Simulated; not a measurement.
# What HF and r²SCAN cost for GaPH6O

GaPH6O has 9 atoms, and is taken here as neutral and with spin multiplicity 1. A run at the r²SCAN-D4/def2-SVP level (94 basis functions) needed 3.0 s, on 1 thread of an Arm Neoverse V1. Every run below took under ten seconds.

Neighbour distances include: Ga–P 2.32 Å, Ga–O 1.73 Å, Ga–H 1.58 Å, P–H 1.40 Å. No bond of normal length joins GaPH4O, H and H, which come within 0.81 Å. Single points, computed with an electronic-structure code. Each run used 1 thread of an Arm Neoverse V1.
- r²SCAN-D4 (def2-SVP, 94 functions; no search from other starts): 3.0 s; energy −2344.53538 hartree
- HF (STO-3G, 38 functions): 0.34 s; energy −2315.06605 hartree

No ratio is drawn from the two times, since the runs differ in settings.

The r²SCAN-D4/def2-SVP run was launched with `dft run input.yaml --threads 1 --pin off --max-ram 2610MiB --events-out events.jsonl --progress --plain --runs-dir runs`.

Each time is the wall time of a single run on a shared host, where other jobs can slow it. The times of the program are those of a development build of December 2026. Unless noted, its times include a search for a lower state from other starts. The results hold for the settings shown, and need not be converged.
